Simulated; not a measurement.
The cost of calculations on GaNHSeCl

GaNHSeCl (SMILES [Cl][GaH][N]=[Se]) has 5 atoms, and is taken here as neutral and with spin multiplicity 1. A run at the r²SCAN-D4/def2-SVP level (101 basis functions) finished in 1.8 s, on 1 thread of an AMD EPYC 9R45 (Zen 5). Every run below took under ten seconds.

Neighbour distances: Ga–Cl 2.07 Å, N–Se 1.68 Å, Ga–N 1.88 Å, Ga–H 1.57 Å. Single points, run with an electronic-structure code. Each one ran with 1 thread of an AMD EPYC 9R45 (Zen 5).

Method     Basis                     Energy (hartree)  Wall time  Notes
r²SCAN-D4  def2-SVP (101 functions)  −4841.13735       1.8 s      no search from other starts
HF         STO-3G (51 functions)     −4783.31798       1.7 s

No cost ratio is given, since the runs differ in settings.

The r²SCAN-D4/def2-SVP run was launched with:
    dft run input.yaml --threads 1 --pin off --max-ram 2610MiB --events-out events.jsonl --progress --plain --runs-dir runs

Times are wall-clock times, each measured once on a shared host, where other jobs can slow it. The program was a development build of December 2026, and later builds may differ in speed. Unless noted, its times include a search for a lower state from other starts. Results belong to these settings; their convergence is not shown here.
